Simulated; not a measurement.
# C4H6O at 11 levels of theory: results, times and hardware

C4H6O (SMILES C=C1CC1O) has 11 atoms, and is taken here as neutral and with spin multiplicity 1. A run at the CCSD(T)/def2-TZVPP level (239 basis functions) needed 2.0 min, on 4 threads of an Arm Neoverse V1. Every run below took under five minutes.

Neighbour distances: C–O 1.39 Å, C–C 1.31 to 1.52 Å, O–H 0.96 Å, C–H 1.09 Å. Single points, computed with an electronic-structure code. Each run used 4 threads of an Arm Neoverse V1.

| Method | Basis | Energy (hartree) | Correlation energy (hartree) | HOMO–LUMO gap (eV) | Dipole (D) | Wall time | Notes |
| --- | --- | --- | --- | --- | --- | --- | --- |
| BLYP-D4 | def2-TZVPP (239 functions) | −231.19676 | – | 5.05 | – | 1.9 s |  |
| revPBE-D4 | def2-TZVPP (239 functions) | −231.22682 | – | 5.01 | – | 1.8 s |  |
| B97M-V | def2-TZVPP (239 functions) | −231.25109 | – | 5.71 | – | 8.0 s |  |
| r²SCAN-D4 | def2-TZVPP (239 functions) | −231.13634 | – | 5.53 | 1.15 | 4.1 s | also forces |
| CAM-B3LYP-D4 | def2-TZVPP (239 functions) | −231.15978 | – | 9.93 | – | 2.7 s |  |
| HSE06-D4 | def2-TZVPP (239 functions) | −230.99136 | – | 6.67 | – | 2.4 s |  |
| PBE0-D4 | def2-TZVPP (239 functions) | −231.00451 | – | 7.45 | – | 2.2 s |  |
| B2PLYP | def2-TZVPP (239 functions) | −231.07336 | – | – | – | 4.4 s | 5 frozen orbitals |
| MP2 | def2-QZVPP (465 functions) | −230.79101 | −0.94818 | – | – | 22 s | 5 frozen orbitals |
| RPA@PBE | def2-TZVPP (239 functions) | −231.20639 | −1.42147 | – | – | 4.7 s | 5 frozen orbitals |
| CCSD(T) | def2-TZVPP (239 functions) | −230.79122 | −0.95871 | – | – | 2.0 min | 5 frozen orbitals |

On like hardware and at like settings, B2PLYP/def2-TZVPP took about 2.4 times as long as BLYP-D4/def2-TZVPP, RPA@PBE/def2-TZVPP about 2.5 times and CCSD(T)/def2-TZVPP about 64 times. No ratio to BLYP-D4/def2-TZVPP is drawn for r²SCAN-D4/def2-TZVPP or MP2/def2-QZVPP, since the runs differ in settings.

The CCSD(T)/def2-TZVPP run was launched with `dft run in.yaml --threads 4 --pin off --events-out ev --progress --plain --max-ram 10444MiB`.

Times are wall-clock times, each measured once on a host shared with other jobs, which makes it rough. The times of the program are those of a development build of December 2026. Unless noted, its times include a search for a lower state from other starts. Results belong to these settings; their convergence is not shown here.
